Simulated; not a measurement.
The cost of calculations on BSiH3OF2

BSiH3OF2 (SMILES BO.F[Si]F) has 8 atoms, and is taken here as neutral and with spin multiplicity 1. A run at the CCSD(T)/pcseg-1 level (89 basis functions) took 25 s, on 1 thread of an Intel Xeon at 2.5 GHz (Skylake/Cascade Lake).

Neighbour distances: Si–F 1.60 Å, B–O 1.35 Å, O–H 0.96 Å, B–H 1.20 Å. No bond of normal length joins BH3O and SiF2, which come within 2.38 Å. Single points, run with an electronic-structure code. Settings: pcseg-1 (89 functions). Each one ran with 1 thread of an Intel Xeon at 2.5 GHz (Skylake/Cascade Lake).

Method   Energy (hartree)  Correlation energy (hartree)  Wall time  Notes
PBE      −590.62410        –                             6.0 s
B97M-V   −590.89105        –                             18 s
HF       −589.10061        –                             2.8 s
B3LYP    −591.11682        –                             5.1 s
BHLYP    −590.95643        –                             6.9 s
ωB97M-V  −590.97432        –                             21 s
B2PLYP   −590.70982        –                             13 s       9 frozen orbitals
MP2      −589.82791        −0.72730                      4.2 s      9 frozen orbitals
RPA@PBE  −590.16425        −1.10992                      9.1 s      9 frozen orbitals
CCSD(T)  −589.86865        −0.76804                      25 s       9 frozen orbitals

With matching settings and hardware, B3LYP took about 0.29 times as long as B97M-V. A ratio under one can come from fewer iterations or a quieter host. No ratio to B97M-V is drawn for the other higher levels, because of different settings or possibly different loads on the hosts. MP2 gives 95 % of the correlation energy of CCSD(T). A busy host probably lengthened several of these runs.

The CCSD(T) run was launched with:
    dft run run.yaml --threads 1 --pin off --max-ram 2610MiB --events-out events.jsonl --progress --plain --runs-dir runs

Times are wall-clock times, each measured once on a shared host, where other jobs can slow it. The program was a development build of December 2026, and later builds may differ in speed. Unless noted, its times include a search for a lower state from other starts. The results hold for the settings shown, and need not be converged.
